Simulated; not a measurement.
# What PBE and RPA@PBE cost for GaGeHO

GaGeHO has 4 atoms, and is taken here with a charge of +1 and with spin multiplicity 2. A run at the RPA@PBE/cc-pVDZ level (73 basis functions) took 28 s, on 1 thread of an Arm Neoverse N1.

Neighbour distances: Ga–Ge 2.76 Å, Ge–O 1.63 Å, Ga–H 1.78 Å. Single points, computed with an electronic-structure code. Settings: cc-pVDZ (73 functions); unrestricted. Hardware for each run: 1 thread of an Arm Neoverse N1.

| Method | Energy (hartree) | Correlation energy (hartree) | Wall time | Notes |
| --- | --- | --- | --- | --- |
| PBE | −4076.59769 | – | 22 s |  |
| r²SCAN | −4077.20176 | – | 82 s |  |
| HF | −4073.66020 | – | 41 s |  |
| B3LYP | −4077.36389 | – | 13 s |  |
| PBE0 | −4076.66403 | – | 15 s |  |
| ωB97M-V | −4077.01758 | – | 78 s |  |
| PBE-QIDH | −4075.82507 | – | 28 s | 29 frozen orbitals |
| MP2 | −4073.91987 | −0.25967 | 52 s | 29 frozen orbitals |
| RPA@PBE | −4074.11488 | −0.54294 | 28 s | 29 frozen orbitals |

No ratio to PBE is drawn for the higher levels, because of different settings or searches for a lower state. ⟨S²⟩ of the unrestricted determinant reaches 0.92, against 0.75 for a pure spin state.

The RPA@PBE run was launched with `dft run in.yaml --threads 1 --pin off --events-out ev --progress --plain --max-ram 2393MiB`.

Times are wall-clock times, each measured once on a host shared with other jobs, which makes it rough. The times of the program are those of a development build of December 2026. Unless noted, its times include a search for a lower state from other starts. The results hold for the settings shown, and need not be converged.
